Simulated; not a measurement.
# FeGa63O96: results and run times by method

The system is a supercell of composition FeGa63O96 with a charge of −2 per cell. A run at the r²SCAN level (160 atoms, 1×1×1 shifted k mesh) took 29 s, on one NVIDIA GB300 GPU and 8 threads of an Arm Neoverse V2. Every run below took under a minute.

Cell: 160 atoms, edges of 12.277, 12.189 and 11.621 Å, angles of 90°, 103.7° and 90°, 10.56 Å³ per atom. Single point with forces, populations and analysis of states, run with an electronic-structure code. Settings: plane waves to 500 eV with PAW; a 1×1×1 shifted k mesh; spin-polarised; symmetry off. r²SCAN took 29 s on one NVIDIA GB300 GPU and 8 threads of an Arm Neoverse V2. Result: gap 0.01 eV, net moment 4.33 μB.

Starting cell: 160 atoms, edges of 12.277, 12.189 and 11.621 Å, angles of 90°, 103.7° and 90°, 10.56 Å³ per atom. Its atoms' positions may differ from those above. Relaxation of the atoms, computed with an electronic-structure code. Further output: populations. Settings: plane waves to 420 eV with PAW; a 1×1×1 shifted k mesh; spin-polarised; symmetry off. PBEsol took 54 s on one NVIDIA GB300 GPU and 8 threads of an Arm Neoverse V2. Result: no gap, net moment 4.26 μB.

The r²SCAN run was launched with `dft run in.yaml --threads 8 --pin off --max-ram 118750MiB --runs-dir r --events-out ev --progress --plain --backend cuda --devices 0,`.

Times are wall-clock times, each measured once on a host shared with other jobs, which makes it rough. Other jobs may have used the GPU too. The times of the program are those of a development build of December 2026. With spin, its times can include a search for a lower state. Gaps lie between the cell's highest filled and lowest empty level on the k mesh. The 1×1×1 mesh is coarse, and a denser one would cost more. The results hold for the settings shown, and need not be converged.
